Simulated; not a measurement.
C2InS: results and run times by method

C2InS (SMILES S=C=[C+][In]) has 4 atoms, and is taken here with a charge of +1 and with spin multiplicity 1. A run at the CCSD(T)/def2-TZVPP level (154 basis functions) finished in 59 s, on 1 thread of an Intel Xeon 6975P-C (Granite Rapids). Every run below took under five minutes.

Neighbour distances: In–C 2.63 Å, C–S 1.56 Å, C–C 1.30 Å. Single points, run with an electronic-structure code. Settings: core potential. Hardware for each run: 1 thread of an Intel Xeon 6975P-C (Granite Rapids).

Method   Basis                       Energy (hartree)  Correlation energy (hartree)  HOMO–LUMO gap (eV)  Wall time  Notes
PBE0     def2-TZVPD (176 functions)  −663.94999        –                             1.55                10 s       also forces
CCSD(T)  def2-TZVPP (154 functions)  −662.90288        −0.74107                      –                   59 s       11 frozen orbitals

No ratio is drawn from the two times, since the runs differ in settings.

Another geometry was used too. Neighbour distances: In–C 2.63 Å, C–S 1.60 Å, C–C 1.26 Å. Single point, computed with an electronic-structure code. Settings: def2-SVP (72 functions); no search from other starts; core potential. r²SCAN-D4 took 5.7 s on 1 thread of an Intel Xeon 6975P-C (Granite Rapids). Result: energy −663.94790 hartree.

The CCSD(T)/def2-TZVPP run was launched with:
    dft run input.yaml --threads 1 --pin off --max-ram 2610MiB --events-out events.jsonl --progress --plain --runs-dir runs

Each time is the wall time of a single run on a shared host, where other jobs can slow it. The program was a development build of December 2026, and later builds may differ in speed. Unless noted, its times include a search for a lower state from other starts. The results hold for the settings shown, and need not be converged.
